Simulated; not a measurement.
# Timings for C2FIn: MP2 and CCSD(T)

C2FIn (SMILES [F][In]1[C]=[C+]1) has 4 atoms, and is taken here with a charge of +1 and with spin multiplicity 2. A run at the CCSD(T)/def2-SVP level (68 basis functions) needed 23 s, on 1 thread of an Intel Xeon at 2.5 GHz (Skylake/Cascade Lake). Every run below took under a minute.

Neighbour distances: In–F 1.90 Å, In–C 2.21 to 2.24 Å, C–C 1.29 Å. Single points, computed with an electronic-structure code. Settings: unrestricted; core potential. Each run used 1 thread of an Intel Xeon at 2.5 GHz (Skylake/Cascade Lake).
- MP2 (def2-TZVPP, 143 functions; 7 frozen orbitals): 46 s; energy −364.78290 hartree, correlation energy −0.75754 hartree
- CCSD(T) (def2-SVP, 68 functions; 7 frozen orbitals): 23 s; energy −364.30365 hartree, correlation energy −0.51395 hartree

No ratio is drawn from the two times, since the runs differ in settings.

The CCSD(T)/def2-SVP run was launched with `dft run input.yaml --threads 1 --pin off --max-ram 2610MiB --events-out events.jsonl --progress --plain --runs-dir runs`.

Times are wall-clock times, each measured once on a shared host, where other jobs can slow it. The times of the program are those of a development build of December 2026. Unless noted, its times include a search for a lower state from other starts. Results belong to these settings; their convergence is not shown here.
